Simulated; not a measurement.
# How long does CCSD(T) take for Li4Se?

Li4Se has 5 atoms, and is taken here with a charge of +1 and with spin multiplicity 2. A run at the CCSD(T)/def2-TZVPP level (124 basis functions) needed 52 s, on 4 threads of an Arm Neoverse N1, building on an earlier run. Every run below took under a minute.

Neighbour distances: Li–Se 2.34 Å, Li–Li 2.84 to 2.85 Å. No bond of normal length joins Li and Li3Se, which come within 3.27 Å. Single points, run with an electronic-structure code. Settings: unrestricted. Each run used 4 threads of an Arm Neoverse N1.
- PBE-D4 (def2-TZVP, 104 functions; no search from other starts; started from an earlier run): 2.0 s; energy −2431.08640 hartree
- r²SCAN-D4 (def2-TZVP, 104 functions; no search from other starts; started from an earlier run): 4.7 s; energy −2431.51172 hartree
- PBE0-D4 (def2-TZVP, 104 functions): 3.3 s; energy −2431.18099 hartree
- CCSD(T) (def2-TZVPP, 124 functions; 9 frozen orbitals; no search from other starts; started from an earlier run): 52 s; energy −2430.03729 hartree, correlation energy −0.45551 hartree

No ratio to PBE-D4/def2-TZVP is drawn for r²SCAN-D4/def2-TZVP, PBE0-D4/def2-TZVP or CCSD(T)/def2-TZVPP, because of different settings or a start from an earlier run.

The CCSD(T)/def2-TZVPP run was launched with `dft run in.yaml --threads 4 --pin off --events-out ev --progress --plain --max-ram 3916MiB`.

Times are wall-clock times, each measured once on a shared host, where other jobs can slow it. The times of the program are those of a development build of December 2026. Unless noted, its times include a search for a lower state from other starts. The results hold for the settings shown, and need not be converged.
